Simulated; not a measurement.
# Timings for Au2Cu: PBE, PBE0 and more

Au2Cu has 3 atoms, and is taken here with a charge of +1 and with spin multiplicity 3, which need not be its ground state. A run at the PBE0-D4/def2-TZVP level (125 basis functions) took 15 s, on 4 threads of an Arm Neoverse V2. Every run below took under a minute.

Neighbour distances: Au–Au 2.76 Å, Au–Cu 2.47 Å. Single points, run with an electronic-structure code. Settings: def2-TZVP (125 functions); unrestricted; no search from other starts; core potential. Hardware for each run: 4 threads of an Arm Neoverse V2.

| Method | Energy (hartree) | Wall time | Notes |
| --- | --- | --- | --- |
| PBE-D4 | −1911.55438 | 4.1 s | started from an earlier run |
| r²SCAN-D4 | −1911.81068 | 6.5 s | started from an earlier run |
| PBE0-D4 | −1911.44204 | 15 s |  |

No ratio to PBE-D4 is drawn for r²SCAN-D4 or PBE0-D4, because of different settings or a start from an earlier run.

The PBE0-D4 run was launched with `dft run in.yaml --threads 4 --pin off --events-out ev --progress --plain --max-ram 3916MiB`.

Each time is the wall time of a single run on a host shared with other jobs, which makes it rough. The program was a development build of December 2026, and later builds may differ in speed. Results belong to these settings; their convergence is not shown here.
